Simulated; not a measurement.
# Timings for W18Se37: PBE, HSE06 and more

The system is a supercell of composition W18Se37 with a charge of +1 per cell. A run at the HSE06 level (55 atoms, 1×1×1 shifted k mesh) took 2.2 min, on one NVIDIA H100 GPU and 2 threads of an AMD EPYC 7R13 (Zen 3), building on an earlier run.

Cell: 55 atoms, edges of 9.750, 9.750 and 12.826 Å, angles of 90°, 90° and 120°, 19.20 Å³ per atom. Single points with forces, computed with an electronic-structure code. Settings: a 1×1×1 shifted k mesh; spin-polarised; total moment held. Each one ran with one NVIDIA H100 GPU and 2 threads of an AMD EPYC 7R13 (Zen 3).

| Method | Basis | Gap (eV) | Largest force (eV/Å) | Net moment (μB) | Wall time | Notes |
| --- | --- | --- | --- | --- | --- | --- |
| PBE | PAW (an earlier set), 550 eV | 0.22 | 0.018 | 1.00 | 6.0 s |  |
| r²SCAN | PAW (an earlier set), 500 eV | 0.38 | 0.482 | 1.00 | 10 s |  |
| HSE06 | PAW (an earlier set), 420 eV | – | 0.681 | – | 2.2 min | started from an earlier run; also populations, field gradients and analysis of states |

No ratio to PBE is drawn for r²SCAN or HSE06, since the runs differ in settings. At one k point in this cell, the results of HSE06 may be off.

Each time is the wall time of a single run on a host shared with other jobs, which makes it rough. Other jobs may have used the GPU too. The times of the program are those of a development build of December 2026. With spin, its times can include a search for a lower state. Gaps lie between the cell's highest filled and lowest empty level on the k mesh. The 1×1×1 mesh is coarse, and a denser one would cost more. The results hold for the settings shown, and need not be converged.
